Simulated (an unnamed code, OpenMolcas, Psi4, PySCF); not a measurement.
# Timings for CH3BClFO: PBE, CCSD(T) and more

CH3BClFO (SMILES COB(F)Cl) has 8 atoms, and is taken here as neutral and with spin multiplicity 1. A run at the CCSD(T)/cc-pVDZ level (89 basis functions) finished in 25 s in the unnamed code, on 1 thread of an Arm Neoverse V2.

Neighbour distances include: B–Cl 1.77 Å, C–O 1.41 Å, B–F 1.32 Å, B–O 1.33 Å. Single points, run with the unnamed code. Settings: cc-pVDZ (89 functions). Each run used 1 thread of an Arm Neoverse V2.

| Method | Energy (hartree) | Correlation energy (hartree) | HOMO–LUMO gap (eV) | Wall time | Notes |
| --- | --- | --- | --- | --- | --- |
| PBE | −699.72699 | – | 7.41 | 6.0 s |  |
| SVWN5 | −696.88491 | – | 7.29 | 3.9 s |  |
| r²SCAN | −700.04093 | – | 8.23 | 13 s |  |
| HF | −698.26987 | – | 17.61 | 2.6 s |  |
| PBE0 | −699.78142 | – | 10.02 | 6.9 s |  |
| ωB97M-V | −700.09090 | – | 14.49 | 57 s |  |
| ωB97X | −700.12960 | – | 14.89 | 23 s |  |
| B2PLYP | −699.83350 | – | – | 10 s | 9 frozen orbitals |
| MP2 | −698.99486 | −0.72499 | – | 3.3 s | 9 frozen orbitals |
| RPA@PBE | −699.34394 | −1.11709 | – | 10 s | 9 frozen orbitals |
| CCSD(T) | −699.04706 | −0.77719 | – | 25 s | 9 frozen orbitals |

With matching settings and hardware, r²SCAN took about 3.2 times as long as SVWN5, PBE0 about 1.8 times and MP2 about 0.84 times. A ratio under one can come from fewer iterations or a quieter host. No ratio to SVWN5 is drawn for the other higher levels, because of different settings or possibly different loads on the hosts. MP2 gives 93 % of the correlation energy of CCSD(T).

The geometry is the same as above. Single points, computed with Psi4 1.11. Settings: cc-pVDZ (89 functions).

| Method | Energy (hartree) | Correlation energy (hartree) | HOMO–LUMO gap (eV) | Dipole (D) | Hardware | Notes |
| --- | --- | --- | --- | --- | --- | --- |
| SVWN5 | −696.88491 | – | 7.29 | 2.35 | 1 thread, AMD EPYC 9R45 (Zen 5) |  |
| r²SCAN | −700.04086 | – | 8.23 | 2.40 | 1 thread, AMD EPYC 9R45 (Zen 5) |  |
| HF | −698.26987 | – | 17.61 | 2.66 | 1 thread, Intel Xeon Platinum 8259CL (Cascade Lake) |  |
| CAM-B3LYP | −700.11529 | – | 12.60 | 2.42 | 1 thread, AMD EPYC 9R45 (Zen 5) |  |
| B2PLYP | −699.83353 | – | – | – | 1 thread, AMD EPYC 7R43 (Zen 3) | 9 frozen orbitals; density fitting for correlation |
| MP2 | −698.99486 | −0.72499 | – | – | 1 thread, Intel Xeon Platinum 8259CL (Cascade Lake) | 9 frozen orbitals |
| MP3 | −699.01988 | −0.75001 | – | – | 1 thread, Intel Xeon Platinum 8488C (Sapphire Rapids) | 9 frozen orbitals |
| CCSD(T) | −699.04706 | −0.77719 | – | – | 1 thread, AMD EPYC 9R45 (Zen 5) | 9 frozen orbitals |

MP2 gives 93 % of the correlation energy of CCSD(T).

The geometry is the same as above. Single points, computed with OpenMolcas 26.06. Settings: cc-pVDZ (89 functions). Each run used 1 thread of an Intel Xeon Platinum 8259CL (Cascade Lake).

| Method | Energy (hartree) | Correlation energy (hartree) | HOMO–LUMO gap (eV) | Dipole (D) | Notes |
| --- | --- | --- | --- | --- | --- |
| PBE | −699.72699 | – | 7.41 | 2.29 | also forces |
| r²SCAN | −700.04090 | – | 8.23 | 2.40 | also forces |
| HF | −698.26987 | – | 17.61 | 2.66 | also forces |
| B3LYP | −700.20477 | – | 9.48 | 2.39 | also forces |
| B2PLYP | −699.83350 | – | – | – | 9 frozen orbitals |
| MP2 | −698.99486 | −0.72499 | – | – | 9 frozen orbitals |
| CCSD(T) | −699.04706 | −0.77719 | – | – | 9 frozen orbitals |

MP2 gives 93 % of the correlation energy of CCSD(T).

Neighbour distances include: B–Cl 1.77 Å, C–O 1.41 Å, B–F 1.32 Å, B–O 1.33 Å. Single points, computed with PySCF 2.14.0. Settings: def2-TZVPP (208 functions). Each run used 1 thread of an Arm Neoverse V1.

| Method | Energy (hartree) | Correlation energy (hartree) | HOMO–LUMO gap (eV) | Dipole (D) | Notes |
| --- | --- | --- | --- | --- | --- |
| PBE-D4 | −699.83904 | – | 7.30 | 2.34 |  |
| r²SCAN-D4 | −700.14602 | – | 8.08 | 2.38 | density fitting with def2-universal-jkfit |
| PBE0-D4 | −699.88684 | – | 9.87 | 2.42 |  |
| MP2 | −699.30830 | −0.93710 | – | – | 9 frozen orbitals |

No ratio to PBE-D4 is drawn for r²SCAN-D4, PBE0-D4 or MP2, since the runs differ in settings.

The CCSD(T)/cc-pVDZ (unnamed code) run was launched with `dft run job.yaml --threads 1 --pin off --max-ram 2610MiB --events-out events.jsonl --progress --plain --runs-dir runs`.

Times are wall-clock times, each measured once on a host shared with other jobs, which makes it rough. The unnamed code was a development build of December 2026, and later builds may differ in speed. Unless noted, its times include a search for a lower state from other starts. The results hold for the settings shown, and need not be converged.
